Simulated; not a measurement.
# C2H6FISi: results and run times by method

C2H6FISi (SMILES CC[SiH](F)I) has 11 atoms, and is taken here as neutral and with spin multiplicity 1. A run at the CCSD(T)/def2-TZVPP level (269 basis functions) took 6.5 s, on one NVIDIA H100 GPU and 2 threads of an AMD EPYC 7R13 (Zen 3).

Neighbour distances include: Si–I 2.44 Å, Si–F 1.60 Å, Si–C 1.85 Å, C–C 1.53 Å. Single points, computed with an electronic-structure code. Settings: core potential.

| Method | Basis | Energy (hartree) | Correlation energy (hartree) | HOMO–LUMO gap (eV) | Dipole (D) | Wall time | Hardware | Notes |
| --- | --- | --- | --- | --- | --- | --- | --- | --- |
| PBE-D4 | def2-TZVPP (269 functions) | −766.70687 | – | 5.58 | 2.06 | 4.1 s | 2 threads, AMD EPYC 7R13 (Zen 3) | also forces |
| r²SCAN-D4 | def2-TZVPP (269 functions) | −767.07524 | – | 6.23 | 2.13 | 7.5 s | 2 threads, AMD EPYC 7R13 (Zen 3) | also forces |
| B3LYP-D4 | def2-TZVPP (269 functions) | −767.20935 | – | 7.11 | 2.12 | 8.5 s | 2 threads, AMD EPYC 7R13 (Zen 3) | also forces |
| PBE0-D4 | def2-TZVPP (269 functions) | −766.77826 | – | 7.60 | – | 5.5 s | 2 threads, AMD EPYC 7R13 (Zen 3) |  |
| ωB97M-V | def2-TZVPP (269 functions) | −766.96305 | – | 11.55 | 2.14 | 19 s | 2 threads, AMD EPYC 7R13 (Zen 3) | also forces |
| B2PLYP | def2-TZVPP (269 functions) | −766.65604 | – | – | – | 11 s | 2 threads, AMD EPYC 7R13 (Zen 3) | 12 frozen orbitals |
| MP2 | def2-QZVPP (503 functions) | −765.93792 | −1.44701 | – | – | 2.8 s | 1 × NVIDIA H100 + 2 threads, AMD EPYC 7R13 (Zen 3) | 12 frozen orbitals |
| CCSD(T) | def2-TZVPP (269 functions) | −765.73261 | −1.26073 | – | – | 6.5 s | 1 × NVIDIA H100 + 2 threads, AMD EPYC 7R13 (Zen 3) | 12 frozen orbitals |

On like hardware and at like settings, r²SCAN-D4/def2-TZVPP took about 1.8 times as long as PBE-D4/def2-TZVPP, and ωB97M-V/def2-TZVPP about 4.5 times. No ratio to PBE-D4/def2-TZVPP is drawn for some of the others, since the runs differ in hardware or settings.

Neighbour distances at the start include: Si–I 2.46 Å, Si–F 1.64 Å, Si–C 1.87 Å, C–C 1.53 Å. Geometry optimisation, run with an electronic-structure code. Settings: def2-TZVP (216 functions); core potential. PBE0-D4 took 14 s on one NVIDIA H100 GPU and 2 threads of an AMD EPYC 7R13 (Zen 3). Result: energy −766.77631 hartree, dipole 2.14 D.

The CCSD(T)/def2-TZVPP run was launched with `dft run in.yaml --threads 2 --pin off --events-out ev --progress --plain --max-ram 22528MiB --backend cuda --devices 0, --max-vram 18GiB`.

Each time is the wall time of a single run on a host shared with other jobs, which makes it rough. Other jobs may have used the GPU too. The program was a development build of December 2026, and later builds may differ in speed. Unless noted, its times include a search for a lower state from other starts. The results hold for the settings shown, and need not be converged.
